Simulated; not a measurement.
# The cost of calculations on Sr2Se

Sr2Se has 3 atoms, and is taken here as neutral and with spin multiplicity 1. A run at the PBE0-D4/def2-TZVP level (114 basis functions) needed 1.6 s, on 4 threads of an Arm Neoverse V1, building on an earlier run. Every run below took under ten seconds.

Neighbour distances: Sr–Se 2.77 Å. Single points, computed with an electronic-structure code. Settings: def2-TZVP (114 functions); no search from other starts; core potential; started from an earlier run. Hardware for each run: 4 threads of an Arm Neoverse V1.

| Method | Energy (hartree) | HOMO–LUMO gap (eV) | Dipole (D) | Wall time | Notes |
| --- | --- | --- | --- | --- | --- |
| PBE-D4 | −2462.68583 | 0.29 | 0.34 | 1.4 s | also forces |
| r²SCAN-D4 | −2463.04659 | 0.26 | – | 3.1 s |  |
| PBE0-D4 | −2462.74019 | 0.81 | – | 1.6 s |  |
| r²SCAN0-D4 | −2462.99669 | 0.79 | – | 3.5 s |  |
| r²SCANh-D4 | −2463.02638 | 0.47 | – | 3.5 s |  |

No ratio to PBE-D4 is drawn for the higher levels, since the runs differ in settings.

The PBE0-D4 run was launched with `dft run in.yaml --threads 4 --pin off --events-out ev --progress --plain --max-ram 3916MiB`.

Each time is the wall time of a single run on a shared host, where other jobs can slow it. The program was a development build of December 2026, and later builds may differ in speed. Results belong to these settings; their convergence is not shown here.
